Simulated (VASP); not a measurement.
# CaH12O6Cl2: results and run times by method

The system is a disordered cell of composition CaH12O6Cl2. A run at the r²SCAN-D3(BJ) level (21 atoms, 1×1×1 k mesh) needed 2.3 min in VASP, with 1 MPI rank on an Intel Xeon Platinum 8488C (Sapphire Rapids). Every run below took under five minutes.

Cell: 21 atoms, edges of 6.838 Å, angles of 90°, 15.23 Å³ per atom. Single point with forces, stress and fields on a grid, computed with VASP 6.6.1. Settings: plane waves to 520 eV with PAW (Ca_sv, Cl, H, O); a 1×1×1 k mesh; no spin polarisation. LDA took 29 s with 1 MPI rank on an AMD EPYC 7R43 (Zen 3). Result: pressure 0.1 GPa, largest force 3.100 eV/Å.

The forces show that the atoms are well away from equilibrium.

Another structure of this composition: 21 atoms, edges of 6.468 Å, angles of 90°, 12.89 Å³ per atom. Single point with forces and stress, run with VASP 6.6.1. Settings: plane waves to 580 eV with PAW (Ca_sv, Cl, H, O); a 1×1×1 k mesh; no spin polarisation. r²SCAN-D3(BJ) took 2.3 min with 1 MPI rank on an Intel Xeon Platinum 8488C (Sapphire Rapids). Result: no gap, pressure 0.2 GPa, largest force 26.674 eV/Å.

The forces show that the atoms are well away from equilibrium. The time of r²SCAN-D3(BJ) includes a first step with PBE, which took 42 s.

Each step of the r²SCAN-D3(BJ) run was launched with `mpirun -np 1 vasp_gam > vasp.out`.

Each time is the wall time of a single run on a shared host, where other jobs can slow it. The 1×1×1 mesh is coarse, and a denser one would cost more. Results belong to these settings; their convergence is not shown here.
